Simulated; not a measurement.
# Timings for C5H7PSSi: HF and r²SCAN

C5H7PSSi (SMILES [SiH3]c1cpccc1S) has 15 atoms, and is taken here as neutral and with spin multiplicity 1. A run at the r²SCAN-D4/def2-SVP level (159 basis functions) needed 9.6 s, on 2 threads of an Intel Xeon at 2.5 GHz (Skylake/Cascade Lake). Every run below took under ten seconds.

Neighbour distances include: C–S 1.77 Å, C–P 1.73 to 1.74 Å, Si–C 1.89 Å, C–C 1.38 to 1.40 Å. Single points, computed with an electronic-structure code. Hardware for each run: 2 threads of an Intel Xeon at 2.5 GHz (Skylake/Cascade Lake).

| Method | Basis | Energy (hartree) | HOMO–LUMO gap (eV) | Wall time | Notes |
| --- | --- | --- | --- | --- | --- |
| r²SCAN-D4 | def2-SVP (159 functions) | −1223.10804 | 3.57 | 9.6 s | no search from other starts |
| HF | STO-3G (59 functions) | −1206.76762 | – | 2.4 s |  |

No cost ratio is given, since the runs differ in settings.

The r²SCAN-D4/def2-SVP run was launched with `dft run input.yaml --threads 2 --pin off --max-ram 5220MiB --events-out events.jsonl --progress --plain --runs-dir runs`.

Times are wall-clock times, each measured once on a host shared with other jobs, which makes it rough. The times of the program are those of a development build of December 2026. Unless noted, its times include a search for a lower state from other starts. The results hold for the settings shown, and need not be converged.
